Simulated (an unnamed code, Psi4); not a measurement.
SiSbH3ClF: results and run times by method

SiSbH3ClF (SMILES [F][Sb]([SiH3])[Cl]) has 7 atoms, and is taken here as neutral and with spin multiplicity 1. A run at the CCSD(T)/def2-TZVPP level (207 basis functions) finished in 65 s in the unnamed code, on 4 threads of an AMD EPYC 7B13 (Zen 3).

Neighbour distances: Sb–Cl 2.35 Å, Si–Sb 2.61 Å, Sb–F 1.92 Å, Si–H 1.48 to 1.49 Å. Single points, run with the unnamed code. Each one ran with 4 threads of an AMD EPYC 7B13 (Zen 3).

Method     Basis                         Energy (hartree)  Correlation energy (hartree)  HOMO–LUMO gap (eV)  Dipole (D)  Wall time  Notes
BLYP-D4    def2-TZVPP (207 functions)    −1091.68452       –                             3.62                –           1.4 s      core potential
revPBE-D4  def2-TZVPP (207 functions)    −1091.61707       –                             3.69                –           1.4 s      core potential
B97M-V     def2-TZVPP (207 functions)    −1091.50193       –                             4.08                –           5.5 s      core potential
r²SCAN-D4  def2-TZVPP (207 functions)    −1091.72881       –                             4.07                2.85        3.1 s      core potential; also forces
HF         ANO-RCC-VTZP (208 functions)  −7329.78494       –                             –                   3.36        12 s       also forces
HSE06-D4   def2-TZVPP (207 functions)    −1091.35105       –                             4.73                –           2.6 s      core potential
LC-ωPBE    def2-TZVPP (207 functions)    −1091.48814       –                             10.02               –           2.0 s      core potential
PBE0-D4    def2-TZVPP (207 functions)    −1091.37157       –                             5.48                –           2.3 s      core potential
PBE-QIDH   def2-TZVPP (207 functions)    −1090.98137       –                             –                   –           3.9 s      15 frozen orbitals; core potential
MP2        def2-QZVPP (369 functions)    −1090.24697       −1.20328                      –                   –           9.5 s      15 frozen orbitals; core potential
RPA@PBE    def2-TZVPP (207 functions)    −1090.35724       −1.41239                      –                   –           3.4 s      15 frozen orbitals; core potential
CCSD(T)    def2-TZVPP (207 functions)    −1089.98061       −0.96796                      –                   –           65 s       15 frozen orbitals; core potential

With matching settings and hardware, PBE-QIDH/def2-TZVPP took about 2.9 times as long as BLYP-D4/def2-TZVPP, RPA@PBE/def2-TZVPP about 2.5 times and CCSD(T)/def2-TZVPP about 48 times. No ratio to BLYP-D4/def2-TZVPP is drawn for r²SCAN-D4/def2-TZVPP or MP2/def2-QZVPP, since the runs differ in settings.

Neighbour distances: Sb–Cl 2.35 Å, Si–Sb 2.61 Å, Sb–F 1.92 Å, Si–H 1.48 to 1.49 Å. Single points, run with Psi4 1.11. Settings: density fitting; core potential. Each one ran with 2 threads of an AMD EPYC 7R43 (Zen 3).

Method     Basis                       Energy (hartree)  Correlation energy (hartree)  HOMO–LUMO gap (eV)  Dipole (D)  Notes
PBE-D4     def2-TZVPP (207 functions)  −1091.30038       –                             3.64                2.73
r²SCAN-D4  def2-TZVPP (207 functions)  −1091.72908       –                             4.06                2.86
ωB97M-V    def2-TZVPP (207 functions)  −1091.61575       –                             9.30                3.04
MP2        def2-QZVPP (369 functions)  −1090.24646       −1.20291                      –                   –           15 frozen orbitals; density fitting for correlation
CCSD(T)    def2-TZVPP (207 functions)  −1089.98126       −0.96870                      –                   –           15 frozen orbitals; density fitting for correlation

No ratio to PBE-D4/def2-TZVPP is drawn for the higher levels, since the runs differ in settings.

The CCSD(T)/def2-TZVPP (unnamed code) run was launched with:
    dft run in.yaml --threads 4 --pin off --events-out ev --progress --plain --max-ram 10444MiB

Each time is the wall time of a single run on a shared host, where other jobs can slow it. The unnamed code was a development build of December 2026, and later builds may differ in speed. Unless noted, its times include a search for a lower state from other starts. The results hold for the settings shown, and need not be converged.
